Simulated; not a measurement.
GeNHS: results and run times by method

GeNHS (SMILES S[N+]#[Ge-]) has 4 atoms, and is taken here as neutral and with spin multiplicity 1. A run at the CCSD(T)/def2-TZVPP level (135 basis functions) took 9.9 s, on 2 threads of an Arm Neoverse V1. Every run below took under a minute.

Neighbour distances: Ge–N 1.64 Å, N–S 1.66 Å, S–H 1.35 Å. Single points, computed with an electronic-structure code. Each one ran with 2 threads of an Arm Neoverse V1.

Method     Basis                    Energy (hartree)  Wall time  Notes
r²SCAN-D4  def2-SVP (69 functions)  −2530.02388       1.3 s      no search from other starts
HF         STO-3G (33 functions)    −2499.20306       0.14 s

No ratio is drawn from the two times, since the runs differ in settings.

Another geometry was used too. Neighbour distances: Ge–N 1.68 Å, N–S 1.63 Å, S–H 1.35 Å. Single point, run with an electronic-structure code. Settings: def2-TZVPP (135 functions). CCSD(T) (15 frozen orbitals) took 9.9 s on 2 threads of an Arm Neoverse V1. Result: energy −2528.57535 hartree, correlation energy −0.65699 hartree.

The CCSD(T)/def2-TZVPP run was launched with:
    dft run input.yaml --threads 2 --pin off --max-ram 4350MiB --events-out events.jsonl --progress --plain --runs-dir runs

Times are wall-clock times, each measured once on a host shared with other jobs, which makes it rough. The program was a development build of December 2026, and later builds may differ in speed. Unless noted, its times include a search for a lower state from other starts. The results hold for the settings shown, and need not be converged.
